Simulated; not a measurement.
# What PBE and PBE0 cost for CH3CuNPS

CH3CuNPS has 8 atoms, and is taken here with a charge of +1 and with spin multiplicity 2. A run at the PBE0-D4/def2-TZVP level (199 basis functions) took 26 s, on 4 threads of an Arm Neoverse V2, building on an earlier run. Every run below took under five minutes.

Neighbour distances include: Cu–P 2.15 Å, Cu–N 1.80 Å, C–S 1.60 Å, C–N 1.20 Å. Single points, computed with an electronic-structure code. Settings: def2-TZVP (199 functions); unrestricted; no search from other starts; started from an earlier run. Each one ran with 4 threads of an Arm Neoverse V2.

| Method | Energy (hartree) | Wall time |
| --- | --- | --- |
| PBE-D4 | −2473.88323 | 21 s |
| r²SCAN-D4 | −2474.44090 | 95 s |
| PBE0-D4 | −2473.92699 | 26 s |

No ratio to PBE-D4 is drawn for r²SCAN-D4 or PBE0-D4, because of a start from an earlier run.

The PBE0-D4 run was launched with `dft run in.yaml --threads 4 --pin off --events-out ev --progress --plain --max-ram 3916MiB`.

Times are wall-clock times, each measured once on a host shared with other jobs, which makes it rough. The times of the program are those of a development build of December 2026. The results hold for the settings shown, and need not be converged.
